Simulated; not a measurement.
# What r²SCAN and CCSD(T) cost for CBClSi

CBClSi (SMILES [Si]=C=BCl) has 4 atoms, and is taken here as neutral and with spin multiplicity 1. A run at the CCSD(T)/def2-TZVPP level (146 basis functions) finished in 17 s, on 1 thread of an Intel Xeon at 2.5 GHz (Skylake/Cascade Lake).

Neighbour distances: B–Cl 1.69 Å, Si–C 1.70 Å, B–C 1.39 Å. Single points, run with an electronic-structure code. Each one ran with 1 thread of an Intel Xeon at 2.5 GHz (Skylake/Cascade Lake).
- PBE0 (def2-TZVPD, 163 functions; also forces): 10 s; energy −812.27676 hartree, HOMO–LUMO gap 4.77 eV, dipole 0.38 D
- CCSD(T) (def2-TZVPP, 146 functions; 12 frozen orbitals): 17 s; energy −811.54541 hartree, correlation energy −0.57753 hartree

No cost ratio is given, since the runs differ in settings.

Another geometry was used too. Neighbour distances: B–Cl 1.67 Å, Si–C 1.75 Å, B–C 1.36 Å. Single point, computed with an electronic-structure code. Settings: def2-SVP (64 functions); no search from other starts. r²SCAN-D4 took 2.2 s on 1 thread of an Intel Xeon at 2.5 GHz (Skylake/Cascade Lake). Result: energy −812.21322 hartree, HOMO–LUMO gap 3.31 eV.

The CCSD(T)/def2-TZVPP run was launched with `dft run input.yaml --threads 1 --pin off --max-ram 2610MiB --events-out events.jsonl --progress --plain --runs-dir runs`.

Times are wall-clock times, each measured once on a shared host, where other jobs can slow it. The times of the program are those of a development build of December 2026. Unless noted, its times include a search for a lower state from other starts. The results hold for the settings shown, and need not be converged.
